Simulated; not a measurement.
# The cost of calculations on Ni2ZnSi2

The system is a crystal of composition Ni2ZnSi2. A relaxation of cell and atoms at the r²SCAN level (5 atoms, 8×8×8 k mesh) took 3.3 min, on 1 thread of an Arm Neoverse V1.

Starting cell: 5 atoms, space group I4/mmm, edges of 5.265 Å, angles of 138.4°, 138.4° and 60.2°, 12.71 Å³ per atom. Relaxation of cell and atoms, run with an electronic-structure code. Settings: plane waves to 500 eV with PAW; an 8×8×8 k mesh; no spin polarisation. r²SCAN took 3.3 min on 1 thread of an Arm Neoverse V1. Result: relaxed volume 13.31 Å³/atom, no gap.

Starting cell: 5 atoms, space group I4/mmm, edges of 5.236 Å, angles of 138.4°, 138.4° and 60.2°, 12.50 Å³ per atom. Relaxation of cell and atoms, run with an electronic-structure code. Settings: plane waves to 420 eV with PAW; an 8×8×8 k mesh; no spin polarisation. PBEsol took 89 s on 1 thread of an Arm Neoverse V2. Result: relaxed volume 13.18 Å³/atom, no gap.

The r²SCAN run was launched with `dft run input.yaml --threads 1 --pin off --max-ram 2560MiB --backend cpu --events-out ev --progress --plain --runs-dir out`.

Times are wall-clock times, each measured once on a host shared with other jobs, which makes it rough. The program was a development build of December 2026, and later builds may differ in speed. The results hold for the settings shown, and need not be converged.
